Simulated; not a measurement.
# The cost of calculations on Ag6B

Ag6B has 7 atoms, and is taken here with a charge of +1 and with spin multiplicity 3, which need not be its ground state. A run at the PBE0-D4/def2-TZVP level (271 basis functions) needed 79 s, on 4 threads of an Intel Xeon 6975P-C (Granite Rapids). Every run below took under five minutes.

Neighbour distances: Ag–Ag 2.81 to 2.95 Å, Ag–B 2.20 to 2.21 Å. Single points, run with an electronic-structure code. Settings: def2-TZVP (271 functions); unrestricted; no search from other starts; core potential. Hardware for each run: 4 threads of an Intel Xeon 6975P-C (Granite Rapids).

| Method | Energy (hartree) | Wall time | Notes |
| --- | --- | --- | --- |
| PBE-D4 | −906.73917 | 32 s | started from an earlier run |
| PBE0-D4 | −906.60117 | 79 s |  |
| r²SCANh-D4 | −906.85328 | 93 s | started from an earlier run |

No ratio to PBE-D4 is drawn for PBE0-D4 or r²SCANh-D4, because of different settings or a start from an earlier run.

The PBE0-D4 run was launched with `dft run in.yaml --threads 4 --pin off --events-out ev --progress --plain --max-ram 8704MiB`.

Times are wall-clock times, each measured once on a host shared with other jobs, which makes it rough. The program was a development build of December 2026, and later builds may differ in speed. The results hold for the settings shown, and need not be converged.
